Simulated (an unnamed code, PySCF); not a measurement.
# MoF5: results and run times by method

MoF5 has 6 atoms, and is taken here as neutral and with spin multiplicity 2. A run at the CCSD(T)/def2-SVP level (101 basis functions) needed 53 s in the unnamed code, on 4 threads of an Arm Neoverse V2, building on an earlier run.

Neighbour distances: Mo–F 1.80 to 1.87 Å. Single points, computed with the unnamed code. Settings: unrestricted; no search from other starts. Hardware for each run: 4 threads of an Arm Neoverse V2.

| Method | Basis | Energy (hartree) | Correlation energy (hartree) | Dipole (D) | Wall time | Notes |
| --- | --- | --- | --- | --- | --- | --- |
| PBE-D4 | def2-TZVP (195 functions) | −567.43440 | – | – | 3.0 s | core potential; started from an earlier run |
| B97M-V | def2-TZVP (195 functions) | −567.67996 | – | – | 11 s | core potential; started from an earlier run |
| r²SCAN-D4 | def2-TZVP (195 functions) | −567.70006 | – | 0.58 | 7.5 s | core potential; started from an earlier run; also forces |
| HF | STO-3G (52 functions) | −4426.31355 | – | – | 0.55 s |  |
| PBE0-D4 | def2-TZVP (195 functions) | −567.35224 | – | – | 9.5 s | core potential; started from an earlier run |
| r²SCANh-D4 | def2-TZVP (195 functions) | −567.63713 | – | – | 11 s | core potential; started from an earlier run |
| ωB97X-V | def2-TZVP (195 functions) | −567.62149 | – | – | 28 s | core potential; started from an earlier run |
| B2PLYP | STO-3G (52 functions) | −4429.06028 | – | – | 4.3 s | 19 frozen orbitals; also forces |
| MP2 | def2-TZVP (195 functions) | −566.79263 | −1.70767 | – | 4.3 s | 5 frozen orbitals; core potential; started from an earlier run |
| RPA@PBE | def2-TZVP (195 functions) | −567.44868 | −2.50327 | – | 7.5 s | 5 frozen orbitals; core potential; started from an earlier run |
| CCSD(T) | def2-SVP (101 functions) | −565.74516 | −1.32252 | – | 53 s | 5 frozen orbitals; core potential; started from an earlier run |

No ratio to PBE-D4/def2-TZVP is drawn for the higher levels, because of different settings or a start from an earlier run.

Another geometry was used too. Neighbour distances: Mo–F 1.79 to 1.86 Å. Single points, computed with PySCF 2.14.0. Settings: unrestricted; density fitting; core potential. Hardware for each run: 2 threads of an Intel Xeon 6975P-C (Granite Rapids).

| Method | Basis | Energy (hartree) | Correlation energy (hartree) | Dipole (D) | Notes |
| --- | --- | --- | --- | --- | --- |
| PBE-D4 | def2-TZVPP (211 functions) | −567.44464 | – | 0.70 |  |
| r²SCAN-D4 | def2-TZVPP (211 functions) | −567.71260 | – | 0.74 |  |
| PBE0-D4 | def2-TZVPP (211 functions) | −567.36643 | – | 0.77 |  |
| B2PLYP | def2-TZVPP (211 functions) | −567.50716 | – | – | 5 frozen orbitals |
| MP2 | def2-TZVPP (211 functions) | −566.88256 | −1.77703 | – | 5 frozen orbitals |
| CCSD(T) | def2-SVP (101 functions) | −565.74497 | −1.32094 | – | 5 frozen orbitals |

The CCSD(T)/def2-SVP (unnamed code) run was launched with `dft run in.yaml --threads 4 --pin off --events-out ev --progress --plain --max-ram 4787MiB`.

Times are wall-clock times, each measured once on a shared host, where other jobs can slow it. The times of the unnamed code are those of a development build of December 2026. Results belong to these settings; their convergence is not shown here.
